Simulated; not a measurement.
# The cost of calculations on AlSiNH6Se

AlSiNH6Se has 10 atoms, and is taken here as neutral and with spin multiplicity 1. A run at the CCSD(T)/def2-TZVPP level (247 basis functions) needed 2.6 min, on 4 threads of an Arm Neoverse V1. Every run below took under five minutes.

Neighbour distances include: Si–Se 2.55 Å, Al–Se 2.57 Å, Al–Si 2.41 Å, Si–N 1.70 Å. Single points, run with an electronic-structure code. Each run used 4 threads of an Arm Neoverse V1.

| Method | Basis | Energy (hartree) | Correlation energy (hartree) | HOMO–LUMO gap (eV) | Dipole (D) | Wall time | Notes |
| --- | --- | --- | --- | --- | --- | --- | --- |
| PBE-D4 | def2-TZVPP (247 functions) | −2991.21495 | – | 4.34 | 2.62 | 2.7 s | also forces |
| r²SCAN-D4 | def2-TZVPP (247 functions) | −2991.83338 | – | 4.79 | 2.66 | 5.5 s | also forces |
| PBE0-D4 | def2-TZVPP (247 functions) | −2991.34870 | – | 6.14 | – | 3.9 s |  |
| ωB97M-V | def2-TZVPP (247 functions) | −2991.71967 | – | 9.77 | 2.55 | 13 s | also forces |
| ωB97X-V | def2-TZVPP (247 functions) | −2991.60095 | – | 10.19 | – | 9.0 s |  |
| B2PLYP | def2-TZVPP (247 functions) | −2991.25966 | – | – | – | 6.5 s | 20 frozen orbitals |
| MP2 | def2-QZVPP (466 functions) | −2989.82667 | −1.03513 | – | – | 24 s | 20 frozen orbitals |
| CCSD(T) | def2-TZVPP (247 functions) | −2989.49806 | −0.77258 | – | – | 2.6 min | 20 frozen orbitals |

On like hardware and at like settings, r²SCAN-D4/def2-TZVPP took about 2.1 times as long as PBE-D4/def2-TZVPP, and ωB97M-V/def2-TZVPP about 4.9 times. No ratio to PBE-D4/def2-TZVPP is drawn for the other higher levels, since the runs differ in settings.

The CCSD(T)/def2-TZVPP run was launched with `dft run in.yaml --threads 4 --pin off --events-out ev --progress --plain --max-ram 10444MiB`.

Each time is the wall time of a single run on a shared host, where other jobs can slow it. The program was a development build of December 2026, and later builds may differ in speed. Unless noted, its times include a search for a lower state from other starts. The results hold for the settings shown, and need not be converged.
